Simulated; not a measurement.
# How long does CCSD(T) take for CH10OSi2?

CH10OSi2 has 14 atoms, and is taken here as neutral and with spin multiplicity 1. A run at the CCSD(T)/def2-TZVPP level (286 basis functions) needed 26 s, on 8 threads of an AMD EPYC 9R45 (Zen 5). Every run below took under a minute.

Neighbour distances include: Si–Si 2.35 Å, Si–O 1.65 Å, Si–H 1.48 to 1.49 Å, O–H 0.96 Å. No bond of normal length joins Si2H6O and CH4, which come within 2.79 Å. The geometry need not be a minimum. Single points, computed with an electronic-structure code. Each run used 8 threads of an AMD EPYC 9R45 (Zen 5).

| Method | Basis | Energy (hartree) | Correlation energy (hartree) | HOMO–LUMO gap (eV) | Wall time | Notes |
| --- | --- | --- | --- | --- | --- | --- |
| BLYP-D4 | def2-TZVPP (286 functions) | −698.38862 | – | – | 0.50 s |  |
| PBE-D4 | def2-TZVPP (286 functions) | −697.97930 | – | – | 0.50 s |  |
| B97M-V | def2-TZVPP (286 functions) | −698.26078 | – | – | 1.6 s |  |
| r²SCAN-D4 | def2-TZVPP (286 functions) | −698.31013 | – | – | 0.75 s |  |
| HF | STO-3G (38 functions) | −688.27043 | – | – | 0.05 s |  |
| B3LYP-D4 | def2-TZVPP (286 functions) | −698.50238 | – | – | 0.65 s |  |
| PBE0-D4 | def2-TZVPP (286 functions) | −698.05236 | – | 7.40 | 0.75 s |  |
| ωB97M-V | def2-TZVPP (286 functions) | −698.31013 | – | – | 1.7 s |  |
| PBE-QIDH | def2-TZVPP (286 functions) | −697.86269 | – | – | 1.2 s | 12 frozen orbitals |
| MP2 | def2-QZVPP (554 functions) | −697.30100 | −0.74943 | – | 4.5 s | 12 frozen orbitals |
| RPA@PBE | def2-TZVPP (286 functions) | −697.72229 | −1.25129 | – | 1.2 s | 12 frozen orbitals |
| CCSD(T) | def2-TZVPP (286 functions) | −697.31512 | −0.78799 | – | 26 s | 12 frozen orbitals |

On like hardware and at like settings, PBE-QIDH/def2-TZVPP took about 0.73 times as long as B97M-V/def2-TZVPP, RPA@PBE/def2-TZVPP about 0.73 times and CCSD(T)/def2-TZVPP about 16 times. A ratio under one can come from fewer iterations or a quieter host. No ratio to B97M-V/def2-TZVPP is drawn for B3LYP-D4/def2-TZVPP, PBE0-D4/def2-TZVPP or MP2/def2-QZVPP, because of different settings or a very short run.

The CCSD(T)/def2-TZVPP run was launched with `dft run in.yaml --threads 8 --pin off --events-out ev --progress --plain --max-ram 19148MiB`.

Each time is the wall time of a single run on a shared host, where other jobs can slow it. The times of the program are those of a development build of December 2026. Unless noted, its times include a search for a lower state from other starts. Results belong to these settings; their convergence is not shown here.
